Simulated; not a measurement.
# How long does r²SCAN take for PbSnO2?

The system is a crystal of composition PbSnO2. A relaxation of cell and atoms at the r²SCAN level (16 atoms, 6×6×4 k mesh) took 11 min, on 2 threads of an Intel Xeon 6975P-C (Granite Rapids).

Starting cell: 16 atoms, space group Pmm2, edges of 5.512, 5.512 and 10.272 Å, angles of 90°, 19.51 Å³ per atom. Relaxation of cell and atoms, computed with an electronic-structure code. Settings: plane waves to 500 eV with PAW; a 6×6×4 k mesh; no spin polarisation. r²SCAN took 11 min on 2 threads of an Intel Xeon 6975P-C (Granite Rapids). Result: relaxed volume 19.61 Å³/atom, gap 1.03 eV.

Starting cell: 16 atoms, space group Pmm2, edges of 5.511, 5.511 and 9.822 Å, angles of 90°, 18.65 Å³ per atom. Relaxation of cell and atoms, run with an electronic-structure code. Settings: plane waves to 420 eV with PAW; an 8×8×4 k mesh; no spin polarisation. PBEsol took 24 min on 2 threads of an Arm Neoverse N1. Result: relaxed volume 18.68 Å³/atom, gap 0.48 eV.

The r²SCAN run was launched with `dft run input.yaml --threads 2 --pin off --max-ram 5120MiB --backend cpu --events-out ev --progress --plain --runs-dir out`.

Each time is the wall time of a single run on a host shared with other jobs, which makes it rough. The times of the program are those of a development build of December 2026. Gaps are read on the k mesh, which can miss the band edges. The results hold for the settings shown, and need not be converged.
